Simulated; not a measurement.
How long does CCSD(T) take for C3H4Zn?

C3H4Zn has 8 atoms, and is taken here as neutral and with spin multiplicity 1. A run at the CCSD(T)/def2-TZVPP level (213 basis functions) took 98 s, on 4 threads of an Intel Xeon at 2.5 GHz, building on an earlier run. Every run below took under five minutes.

Neighbour distances: Zn–C 1.90 to 1.94 Å, C–C 1.22 Å, C–H 1.08 to 1.10 Å. Single points, run with an electronic-structure code. Settings: no search from other starts. Each one ran with 4 threads of an Intel Xeon at 2.5 GHz.

Method     Basis                       Energy (hartree)  Correlation energy (hartree)  HOMO–LUMO gap (eV)  Dipole (D)  Wall time  Notes
LDA        def2-TZVP (165 functions)   −1892.09878       –                             5.28                –           3.0 s      started from an earlier run
PBE-D4     def2-TZVP (165 functions)   −1895.67336       –                             5.29                –           4.2 s      started from an earlier run
r²SCAN-D4  def2-TZVP (165 functions)   −1896.00895       –                             5.77                0.59        6.0 s      started from an earlier run; also forces
HF         def2-TZVP (165 functions)   −1893.71017       –                             12.33               –           3.8 s      started from an earlier run
HSE06-D4   def2-TZVP (165 functions)   −1895.69157       –                             6.50                –           6.5 s      started from an earlier run
PBE0-D4    def2-TZVP (165 functions)   −1895.70051       –                             7.27                –           5.0 s      started from an earlier run
ωB97M-V    def2-TZVP (165 functions)   −1895.94436       –                             11.05               –           12 s       started from an earlier run
B2PLYP     STO-3G (37 functions)       −1873.26423       –                             –                   –           6.0 s      8 frozen orbitals; also forces
MP2        def2-TZVP (165 functions)   −1894.61105       −0.90085                      –                   –           8.6 s      12 frozen orbitals; started from an earlier run
RPA@PBE    def2-TZVP (165 functions)   −1894.95129       −1.30408                      –                   –           11 s       12 frozen orbitals; started from an earlier run
CCSD(T)    def2-TZVPP (213 functions)  −1894.71771       −1.00569                      –                   –           98 s       12 frozen orbitals; started from an earlier run

No ratio to PBE-D4/def2-TZVP is drawn for the higher levels, because of different settings or a start from an earlier run.

The CCSD(T)/def2-TZVPP run was launched with:
    dft run in.yaml --threads 4 --pin off --events-out ev --progress --plain --max-ram 3916MiB

Times are wall-clock times, each measured once on a shared host, where other jobs can slow it. The program was a development build of December 2026, and later builds may differ in speed. Results belong to these settings; their convergence is not shown here.
